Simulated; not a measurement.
# TaHg3F6 at 2 levels of theory: results, times and hardware

The system is a crystal of composition TaHg3F6. A relaxation of cell and atoms at the r²SCAN level (10 atoms, 6×6×4 k mesh) needed 72 s, on 2 threads of an Arm Neoverse V1.

Starting cell: 10 atoms, space group P-31m, edges of 5.131, 5.131 and 7.495 Å, angles of 90°, 90° and 120°, 17.09 Å³ per atom. Relaxations of cell and atoms, run with an electronic-structure code. Settings: no spin polarisation.

| Method | Basis | k mesh | Relaxed volume (Å³/atom) | Gap (eV) | Wall time | Hardware |
| --- | --- | --- | --- | --- | --- | --- |
| PBE | PAW, 420 eV | 6×6×2 | 18.55 | none | 47 s | 1 thread, Intel Xeon Platinum 8488C (Sapphire Rapids) |
| r²SCAN | PAW, 500 eV | 6×6×4 | 17.13 | none | 72 s | 2 threads, Arm Neoverse V1 |

No ratio is drawn from the two times, since the runs differ in hardware and settings.

The r²SCAN run was launched with `dft run input.yaml --threads 2 --pin off --max-ram 5120MiB --backend cpu --events-out ev --progress --plain --runs-dir out`.

Times are wall-clock times, each measured once on a host shared with other jobs, which makes it rough. The program was a development build of December 2026, and later builds may differ in speed. Results belong to these settings; their convergence is not shown here.
